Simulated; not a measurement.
# Timings for B3SiN3H8S: r²SCAN, CCSD(T) and more

B3SiN3H8S (SMILES [SiH3]N1BNB(S)NB1) has 16 atoms, and is taken here as neutral and with spin multiplicity 1. A run at the CCSD(T)/def2-SVP level (160 basis functions) took 4.4 min, on 2 threads of an AMD EPYC (Zen 3). Every run below took under five minutes.

Neighbour distances include: B–S 1.84 Å, Si–N 1.77 Å, B–N 1.42 to 1.44 Å, S–H 1.35 Å. Single points, computed with an electronic-structure code. Each run used 2 threads of an AMD EPYC (Zen 3).
- MP2 (def2-TZVPP, 382 functions; 16 frozen orbitals): 87 s; energy −930.15112 hartree, correlation energy −1.19825 hartree
- CCSD(T) (def2-SVP, 160 functions; 16 frozen orbitals): 4.4 min; energy −929.51503 hartree, correlation energy −1.07026 hartree

No ratio is drawn from the two times, since the runs differ in settings.

Another geometry was used too. Neighbour distances include: B–S 1.82 Å, Si–N 1.75 Å, B–N 1.41 to 1.43 Å, S–H 1.33 Å. Single point, computed with an electronic-structure code. Settings: def2-SVP (160 functions); no search from other starts. r²SCAN-D4 took 14 s on 2 threads of an AMD EPYC (Zen 3). Result: energy −931.01269 hartree, HOMO–LUMO gap 5.83 eV.

The CCSD(T)/def2-SVP run was launched with `dft run input.yaml --threads 2 --pin off --max-ram 5220MiB --events-out events.jsonl --progress --plain --runs-dir runs`.

Times are wall-clock times, each measured once on a shared host, where other jobs can slow it. The times of the program are those of a development build of December 2026. Unless noted, its times include a search for a lower state from other starts. Results belong to these settings; their convergence is not shown here.
